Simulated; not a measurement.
# Timings for CH2GaMgN: HF and r²SCAN

CH2GaMgN has 6 atoms, and is taken here as neutral and with spin multiplicity 1. A run at the r²SCAN-D4/def2-SVP level (88 basis functions) took 2.9 s, on 2 threads of an Intel Xeon at 2.5 GHz (Skylake/Cascade Lake).

Neighbour distances: Mg–Ga 2.85 Å, Mg–C 2.08 Å, C–N 1.16 Å, Mg–H 1.58 Å. No bond of normal length joins CHGaMgN and H, which come within 1.96 Å. Single points, run with an electronic-structure code. Hardware for each run: 2 threads of an Intel Xeon at 2.5 GHz (Skylake/Cascade Lake).
- r²SCAN-D4 (def2-SVP, 88 functions; no search from other starts): 2.9 s; energy −2218.41900 hartree, HOMO–LUMO gap 2.22 eV
- HF (STO-3G, 39 functions): 2.9 s; energy −2190.13133 hartree

No ratio is drawn from the two times, since the runs differ in settings.

The r²SCAN-D4/def2-SVP run was launched with `dft run input.yaml --threads 2 --pin off --max-ram 4350MiB --events-out events.jsonl --progress --plain --runs-dir runs`.

Times are wall-clock times, each measured once on a shared host, where other jobs can slow it. The program was a development build of December 2026, and later builds may differ in speed. Unless noted, its times include a search for a lower state from other starts. Results belong to these settings; their convergence is not shown here.
